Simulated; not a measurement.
# What r²SCAN and CCSD(T) cost for C5H5NO2

C5H5NO2 (SMILES Nc1cc(C=O)co1) has 13 atoms, and is taken here as neutral and with spin multiplicity 1. A run at the CCSD(T)/def2-SVP level (137 basis functions) finished in 1.7 min, on 2 threads of an AMD EPYC (Zen 3). Every run below took under five minutes.

Neighbour distances include: C–O 1.22 to 1.37 Å, C–N 1.38 Å, C–C 1.38 to 1.47 Å, N–H 1.02 Å. Single points, computed with an electronic-structure code. Each one ran with 2 threads of an AMD EPYC (Zen 3).

| Method | Basis | Energy (hartree) | Correlation energy (hartree) | Wall time | Notes |
| --- | --- | --- | --- | --- | --- |
| MP2 | def2-TZVPP (318 functions) | −397.99290 | −1.45109 | 33 s | 8 frozen orbitals |
| CCSD(T) | def2-SVP (137 functions) | −397.34056 | −1.25728 | 1.7 min | 8 frozen orbitals |

No cost ratio is given, since the runs differ in settings.

Another geometry was used too. Neighbour distances include: C–O 1.20 to 1.36 Å, C–N 1.38 Å, C–C 1.36 to 1.45 Å, N–H 1.01 Å. Single point, run with an electronic-structure code. Settings: def2-SVP (137 functions); no search from other starts. r²SCAN-D4 took 4.8 s on 2 threads of an AMD EPYC (Zen 3). Result: energy −398.20162 hartree, HOMO–LUMO gap 3.15 eV.

The CCSD(T)/def2-SVP run was launched with `dft run input.yaml --threads 2 --pin off --max-ram 5220MiB --events-out events.jsonl --progress --plain --runs-dir runs`.

Times are wall-clock times, each measured once on a host shared with other jobs, which makes it rough. The times of the program are those of a development build of December 2026. Unless noted, its times include a search for a lower state from other starts. The results hold for the settings shown, and need not be converged.
